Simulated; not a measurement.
# What PBE and PBE0 cost for Ca5Se4

Ca5Se4 has 9 atoms, and is taken here with a charge of +1 and with spin multiplicity 2. A run at the PBE0-D4/def2-SVP level (248 basis functions) finished in 37 s, on 4 threads of an Arm Neoverse V1, building on an earlier run. Every run below took under five minutes.

Neighbour distances: Ca–Se 2.72 to 2.91 Å, Ca–Ca 3.66 to 3.79 Å. Single points, computed with an electronic-structure code. Settings: def2-SVP (248 functions); unrestricted; no search from other starts; started from an earlier run. Each run used 4 threads of an Arm Neoverse V1.

| Method | Energy (hartree) | Wall time | Notes |
| --- | --- | --- | --- |
| PBE-D4 | −12990.45865 | 28 s | also forces |
| r²SCAN-D4 | −12992.83466 | 65 s |  |
| PBE0-D4 | −12991.00644 | 37 s |  |

No ratio to PBE-D4 is drawn for r²SCAN-D4 or PBE0-D4, since the runs differ in settings.

The PBE0-D4 run was launched with `dft run in.yaml --threads 4 --pin off --events-out ev --progress --plain --max-ram 6963MiB`.

Times are wall-clock times, each measured once on a shared host, where other jobs can slow it. The times of the program are those of a development build of December 2026. The results hold for the settings shown, and need not be converged.
